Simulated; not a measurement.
# ZrGe10: results and run times by method

ZrGe10 has 11 atoms, and is taken here as neutral and with spin multiplicity 1. A run at the RPA@PBE/def2-TZVP level (520 basis functions) finished in 20 s, on one NVIDIA H100 GPU and 2 threads of an AMD EPYC 7R13 (Zen 3), building on an earlier run.

Neighbour distances: Zr–Ge 2.67 to 3.37 Å, Ge–Ge 2.49 to 2.95 Å. Single points, run with an electronic-structure code. Settings: def2-TZVP (520 functions); no search from other starts; core potential; started from an earlier run. Each run used one NVIDIA H100 GPU and 2 threads of an AMD EPYC 7R13 (Zen 3).
- PBE-D4 (density fitting; also forces): 9.5 s; energy −20814.36531 hartree, HOMO–LUMO gap 0.71 eV, dipole 1.35 D
- r²SCAN-D4 (density fitting): 7.5 s; energy −20817.33988 hartree, HOMO–LUMO gap 0.79 eV
- PBE0-D4 (density fitting): 14 s; energy −20814.80334 hartree, HOMO–LUMO gap 1.80 eV
- MP2 (90 frozen orbitals): 28 s; energy −20803.24251 hartree, correlation energy −3.00192 hartree
- RPA@PBE (90 frozen orbitals): 20 s; energy −20804.06017 hartree, correlation energy −4.06262 hartree

No ratio to PBE-D4 is drawn for the higher levels, since the runs differ in settings.

The RPA@PBE run was launched with `dft run in.yaml --threads 2 --pin off --events-out ev --progress --plain --max-ram 32768MiB --backend cuda --devices 0, --max-vram 18GiB`.

Times are wall-clock times, each measured once on a host shared with other jobs, which makes it rough. Other jobs may have used the GPU too. The times of the program are those of a development build of December 2026. The results hold for the settings shown, and need not be converged.
